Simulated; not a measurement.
Timings for MnCd31S32: PBEsol and HSE06

The system is a supercell of composition MnCd31S32 with a charge of +1 per cell. A run at the HSE06 level (64 atoms, 1×1×1 shifted k mesh) finished in 36 s, on one NVIDIA GB200 GPU and 8 threads of an Arm Neoverse V2. Every run below took under a minute.

Cell: 64 atoms, edges of 11.649 Å, angles of 90°, 24.70 Å³ per atom. Single point with forces, populations and analysis of states, run with an electronic-structure code. Settings: plane waves to 420 eV with PAW; a 1×1×1 shifted k mesh; no spin polarisation; symmetry off. HSE06 took 36 s on one NVIDIA GB200 GPU and 8 threads of an Arm Neoverse V2. Result: gap 2.64 eV, largest force 0.528 eV/Å.

The forces show that the atoms are well away from equilibrium.

Starting cell: 64 atoms, edges of 11.649 Å, angles of 90°, 24.70 Å³ per atom. Its atoms' positions may differ from those above. Relaxation of the atoms, computed with an electronic-structure code. Further output: populations. Settings: plane waves to 420 eV with PAW; a 1×1×1 shifted k mesh; spin-polarised; symmetry off. PBEsol took 7.5 s on one NVIDIA GB200 GPU and 8 threads of an Arm Neoverse V2. Result: no gap, net moment 4.00 μB.

The HSE06 run was launched with:
    dft run in.yaml --threads 8 --pin off --max-ram 118750MiB --runs-dir r --events-out ev --progress --plain --backend cuda --devices 0, --max-vram 170GiB

Each time is the wall time of a single run on a shared host, where other jobs can slow it. Other jobs may have used the GPU too. The times of the program are those of a development build of December 2026. With spin, its times can include a search for a lower state. Gaps lie between the cell's highest filled and lowest empty level on the k mesh. The 1×1×1 mesh is coarse, and a denser one would cost more. The results hold for the settings shown, and need not be converged.
